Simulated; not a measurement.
Timings for AlSi2H3F2: HF and r²SCAN

AlSi2H3F2 has 8 atoms, and is taken here as neutral and with spin multiplicity 1. A run at the r²SCAN-D4/def2-SVP level (97 basis functions) finished in 2.5 s, on 1 thread of an Intel Xeon 6975P-C (Granite Rapids). Every run below took under ten seconds.

Neighbour distances include: Si–Si 2.31 Å, Al–Si 2.51 Å, Si–F 1.65 Å, Al–F 1.68 Å. Single points, run with an electronic-structure code. Hardware for each run: 1 thread of an Intel Xeon 6975P-C (Granite Rapids).

Method     Basis                    Energy (hartree)  HOMO–LUMO gap (eV)  Wall time  Notes
r²SCAN-D4  def2-SVP (97 functions)  −1022.30752       1.16                2.5 s      no search from other starts
HF         STO-3G (40 functions)    −1007.95499       –                   0.32 s

No ratio is drawn from the two times, since the runs differ in settings.

The r²SCAN-D4/def2-SVP run was launched with:
    dft run input.yaml --threads 1 --pin off --max-ram 2610MiB --events-out events.jsonl --progress --plain --runs-dir runs

Times are wall-clock times, each measured once on a shared host, where other jobs can slow it. The program was a development build of December 2026, and later builds may differ in speed. Unless noted, its times include a search for a lower state from other starts. Results belong to these settings; their convergence is not shown here.
